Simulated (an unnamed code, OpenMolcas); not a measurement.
# C5H12S at 3 levels of theory: results, times and hardware

C5H12S (SMILES CC(C)CCS) has 18 atoms, and is taken here as neutral and with spin multiplicity 3, which need not be its ground state. A run at the B3LYP/6-31G* level (118 basis functions) took 44 s in the unnamed code, on 1 thread of an Arm Neoverse V1.

Neighbour distances: C–S 1.81 Å, C–C 1.52 to 1.53 Å, S–H 1.34 Å, C–H 1.09 to 1.10 Å. Single points, computed with the unnamed code. Settings: unrestricted. Each one ran with 1 thread of an Arm Neoverse V1.
- HF (3-21G, 82 functions): 9.0 s; energy −590.58493 hartree
- B3LYP (6-31G*, 118 functions): 44 s; energy −595.75418 hartree

No cost ratio is given, since the runs differ in settings.

Another geometry was used too. Neighbour distances: C–S 1.83 Å, C–C 1.52 to 1.53 Å, S–H 1.33 Å, C–H 1.09 to 1.10 Å. Single point with forces, computed with OpenMolcas 26.06. Settings: ANO-S-VDZ (82 functions); unrestricted; SVWN5. Result: energy −592.44805 hartree, dipole 1.91 D.

The B3LYP/6-31G* run was launched with `dft run input.yaml --threads 1 --pin off --max-ram 3480MiB --events-out events.jsonl --progress --plain --runs-dir runs`.

Each time is the wall time of a single run on a host shared with other jobs, which makes it rough. The unnamed code was a development build of December 2026, and later builds may differ in speed. Unless noted, its times include a search for a lower state from other starts. The results hold for the settings shown, and need not be converged.
